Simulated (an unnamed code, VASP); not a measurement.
# Ag at 2 levels of theory: results, times and hardware

The system is a periodic cell of composition Ag. A run at the r²SCAN level (27 atoms, 4×4×4 k mesh) needed 39 min in VASP, with 4 MPI ranks on a virtual AMD Turin.

Cell: 27 atoms, space group Fm-3m, edges of 8.798 Å, angles of 60°, 17.84 Å³ per atom. Single point with forces and stress, run with the unnamed code. Settings: plane waves to 420 eV with PAW; a 6×6×6 k mesh; no spin polarisation; PBE. Result: no gap, pressure 0.0 GPa.

Another cell: 27 atoms, space group Fm-3m, edges of 8.707 Å, angles of 60°, 17.29 Å³ per atom. Single point with fields on a grid, run with VASP 6.6.1. Settings: plane waves to 550 eV with PAW (Ag); a 4×4×4 k mesh; no spin polarisation. r²SCAN took 39 min with 4 MPI ranks on a virtual AMD Turin. Result: no gap, pressure 0.3 GPa.

The time of r²SCAN includes a first step with PBE, which took 8.8 min. A busy host probably lengthened the run of r²SCAN.

Each step of the r²SCAN run was launched with `mpirun -np 4 vasp_std > vasp.out`.

Each time is the wall time of a single run on a host shared with other jobs, which makes it rough. The unnamed code was a development build of December 2026. The results hold for the settings shown, and need not be converged.
